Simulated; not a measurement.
# How long does r²SCAN take for YbNiSi2?

The system is a crystal of composition YbNiSi2. A relaxation of cell and atoms at the r²SCAN level (8 atoms, 8×8×8 k mesh) took 2.6 min, on 8 threads of an Arm Neoverse V1. Every run below took under five minutes.

Starting cell: 8 atoms, space group Cmcm, edges of 8.713, 8.713 and 3.855 Å, angles of 90°, 90° and 152.9°, 16.69 Å³ per atom. Relaxations of cell and atoms, computed with an electronic-structure code. Settings: an 8×8×8 k mesh; no spin polarisation. Each one ran with 8 threads of an Arm Neoverse V1.

| Method | Basis | Relaxed volume (Å³/atom) | Gap (eV) | Wall time | Notes |
| --- | --- | --- | --- | --- | --- |
| PBE | PAW, 420 eV | 16.31 | none | 76 s | also fields on a grid |
| PBEsol | PAW, 420 eV | 15.68 | none | 90 s | also fields on a grid |
| r²SCAN | PAW, 500 eV | 15.99 | none | 2.6 min |  |

No ratio to PBE is drawn for r²SCAN, since the runs differ in settings.

The r²SCAN run was launched with `dft run input.yaml --threads 8 --pin off --max-ram 14336MiB --backend cpu --events-out ev --progress --plain --runs-dir out`.

Each time is the wall time of a single run on a shared host, where other jobs can slow it. The times of the program are those of a development build of December 2026. The results hold for the settings shown, and need not be converged.
